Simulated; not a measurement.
The cost of calculations on C2H7BClGa

C2H7BClGa (SMILES B[CH2][Ga]([CH3])[Cl]) has 12 atoms, and is taken here as neutral and with spin multiplicity 1. A run at the CCSD(T)/def2-SVP level (127 basis functions) finished in 35 s, on 2 threads of an Intel Xeon at 2.5 GHz (Skylake/Cascade Lake). Every run below took under a minute.

Neighbour distances include: Ga–Cl 2.18 Å, Ga–C 1.96 to 2.01 Å, B–C 1.53 Å, C–H 1.10 Å. Single points, run with an electronic-structure code. Each run used 2 threads of an Intel Xeon at 2.5 GHz (Skylake/Cascade Lake).

Method   Basis                       Energy (hartree)  Correlation energy (hartree)  Wall time  Notes
MP2      def2-TZVPP (281 functions)  −2488.22825       −0.87105                      21 s       17 frozen orbitals
CCSD(T)  def2-SVP (127 functions)    −2487.62381       −0.78678                      35 s       17 frozen orbitals

No ratio is drawn from the two times, since the runs differ in settings.

Another geometry was used too. Neighbour distances include: Ga–Cl 2.10 Å, Ga–C 2.05 to 2.08 Å, B–C 1.54 Å, C–H 1.09 Å. Single point, run with an electronic-structure code. Settings: def2-SVP (127 functions); no search from other starts. r²SCAN-D4 took 4.8 s on 2 threads of an Intel Xeon at 2.5 GHz (Skylake/Cascade Lake). Result: energy −2489.80227 hartree, HOMO–LUMO gap 4.56 eV.

The CCSD(T)/def2-SVP run was launched with:
    dft run input.yaml --threads 2 --pin off --max-ram 5220MiB --events-out events.jsonl --progress --plain --runs-dir runs

Times are wall-clock times, each measured once on a shared host, where other jobs can slow it. The program was a development build of December 2026, and later builds may differ in speed. Unless noted, its times include a search for a lower state from other starts. The results hold for the settings shown, and need not be converged.
